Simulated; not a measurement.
# What BHLYP and B2GP-PLYP cost for WHSOClF2

WHSOClF2 has 7 atoms, and is taken here with a charge of +1 and with spin multiplicity 2. A run at the B2GP-PLYP/def2-mTZVP level (145 basis functions) needed 65 s, on 4 threads of an Intel Xeon at 2.5 GHz. Every run below took under ten minutes.

Neighbour distances include: W–Cl 2.25 Å, W–S 2.14 Å, W–F 1.84 to 1.91 Å, W–O 1.86 Å. Single points with forces, run with an electronic-structure code. Settings: unrestricted. Hardware for each run: 4 threads of an Intel Xeon at 2.5 GHz.
- BHLYP-D4 (x2c-TZVPPall, 288 functions): 6.1 min; energy −17281.91297 hartree
- B2GP-PLYP (def2-mTZVP, 145 functions; 13 frozen orbitals; core potential): 65 s; energy −1200.07857 hartree

No ratio is drawn from the two times, since the runs differ in settings.

The B2GP-PLYP/def2-mTZVP run was launched with `dft run in.yaml --threads 4 --pin off --events-out ev --progress --plain --max-ram 10444MiB`.

Each time is the wall time of a single run on a shared host, where other jobs can slow it. The program was a development build of December 2026, and later builds may differ in speed. Unless noted, its times include a search for a lower state from other starts. Results belong to these settings; their convergence is not shown here.
